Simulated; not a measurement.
# How long does HSE06 take for Zn32NS31?

The system is a supercell of composition Zn32NS31 with a charge of +1 per cell. A run at the HSE06 level (64 atoms, 1×1×1 shifted k mesh) took 82 s, on one NVIDIA GB300 GPU and 8 threads of an Arm Neoverse V2. Every run below took under five minutes.

Cell: 64 atoms, edges of 10.713 Å, angles of 90°, 19.21 Å³ per atom. Single point with forces, populations and analysis of states, computed with an electronic-structure code. Settings: plane waves to 420 eV with PAW; a 1×1×1 shifted k mesh; spin-polarised; symmetry off. HSE06 took 82 s on one NVIDIA GB300 GPU and 8 threads of an Arm Neoverse V2. Result: gap 0.32 eV, largest force 0.103 eV/Å, net moment 2.00 μB.

At one k point in this cell, the results of HSE06 may be off.

Starting cell: 64 atoms, edges of 10.713 Å, angles of 90°, 19.21 Å³ per atom. Its atoms' positions may differ from those above. Relaxation of the atoms, computed with an electronic-structure code. Further output: populations. Settings: plane waves to 420 eV with PAW; a 1×1×1 shifted k mesh; spin-polarised; symmetry off. PBEsol took 11 s on one NVIDIA GB300 GPU and 8 threads of an Arm Neoverse V2. Result: gap 0.06 eV, net moment 1.83 μB.

The HSE06 run was launched with `dft run in.yaml --threads 8 --pin off --max-ram 118750MiB --runs-dir r --events-out ev --progress --plain --backend cuda --devices 0,`.

Times are wall-clock times, each measured once on a shared host, where other jobs can slow it. Other jobs may have used the GPU too. The program was a development build of December 2026, and later builds may differ in speed. With spin, its times can include a search for a lower state. Gaps lie between the cell's highest filled and lowest empty level on the k mesh. The results hold for the settings shown, and need not be converged.
